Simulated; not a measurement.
Timings for CH5MoNO3: HF and r²SCAN

CH5MoNO3 has 11 atoms, and is taken here as neutral and with spin multiplicity 1. A run at the r²SCAN-D4/def2-SVP level (126 basis functions) needed 3.3 s, on 2 threads of an Arm Neoverse V2. Every run below took under ten seconds.

Neighbour distances include: Mo–O 1.73 to 1.83 Å, Mo–N 1.73 Å, O–O 1.38 Å, C–O 1.39 Å. Single points, computed with an electronic-structure code. Hardware for each run: 2 threads of an Arm Neoverse V2.

Method     Basis                     Energy (hartree)  HOMO–LUMO gap (eV)  Wall time  Notes
r²SCAN-D4  def2-SVP (126 functions)  −389.32745        3.06                3.3 s      no search from other starts; core potential
HF         STO-3G (57 functions)     −4251.57581       –                   0.52 s

No ratio is drawn from the two times, since the runs differ in settings.

The r²SCAN-D4/def2-SVP run was launched with:
    dft run input.yaml --threads 2 --pin off --max-ram 6090MiB --events-out events.jsonl --progress --plain --runs-dir runs

Times are wall-clock times, each measured once on a shared host, where other jobs can slow it. The times of the program are those of a development build of December 2026. Unless noted, its times include a search for a lower state from other starts. Results belong to these settings; their convergence is not shown here.
